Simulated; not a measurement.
# What HF and r²SCAN cost for CFLiSn

CFLiSn has 4 atoms, and is taken here as neutral and with spin multiplicity 1. A run at the r²SCAN-D4/def2-SVP level (63 basis functions) finished in 3.3 s, on 1 thread of an AMD EPYC (Zen 3). Every run below took under ten seconds.

Neighbour distances: Sn–C 1.92 Å, C–F 1.49 Å, Li–F 1.77 Å, Li–C 1.94 Å. Single points, computed with an electronic-structure code. Each one ran with 1 thread of an AMD EPYC (Zen 3).
- r²SCAN-D4 (def2-SVP, 63 functions; no search from other starts; core potential): 3.3 s; energy −359.58090 hartree
- HF (STO-3G, 42 functions): 1.9 s; energy −6105.95459 hartree

No ratio is drawn from the two times, since the runs differ in settings.

The r²SCAN-D4/def2-SVP run was launched with `dft run input.yaml --threads 1 --pin off --max-ram 2610MiB --events-out events.jsonl --progress --plain --runs-dir runs`.

Each time is the wall time of a single run on a shared host, where other jobs can slow it. The program was a development build of December 2026, and later builds may differ in speed. Unless noted, its times include a search for a lower state from other starts. Results belong to these settings; their convergence is not shown here.
